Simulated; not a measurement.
KLiAu: results and run times by method

KLiAu has 3 atoms, and is taken here as neutral and with spin multiplicity 2. A run at the PBE0-D4/def2-TZVPD level (96 basis functions) finished in 7.1 s, on 1 thread of an AMD EPYC 9R45 (Zen 5). Every run below took under a minute.

Neighbour distances: K–Li 3.75 Å. No bond of normal length joins Au and KLi, which come within 3.46 Å. Single point with forces, run with an electronic-structure code. Settings: def2-TZVPD (96 functions); unrestricted; core potential. PBE0-D4 took 7.1 s on 1 thread of an AMD EPYC 9R45 (Zen 5). Result: energy −742.98071 hartree, dipole 17.62 D.

Another geometry was used too. Neighbour distances: K–Li 3.54 Å. No bond of normal length joins Au and KLi, which come within 3.53 Å. Single point with forces, computed with an electronic-structure code. Settings: def2-TZVPD (96 functions); unrestricted; core potential. HF took 18 s on 1 thread of an Arm Neoverse N1. Result: energy −741.39799 hartree, dipole 17.57 D.

⟨S²⟩ of the unrestricted determinant reaches 0.93, against 0.75 for a pure spin state.

The PBE0-D4 run was launched with:
    dft run input.yaml --threads 1 --pin off --max-ram 2560MiB --backend cpu --events-out ev --progress --plain --runs-dir out

Times are wall-clock times, each measured once on a host shared with other jobs, which makes it rough. The program was a development build of December 2026, and later builds may differ in speed. Unless noted, its times include a search for a lower state from other starts. Results belong to these settings; their convergence is not shown here.
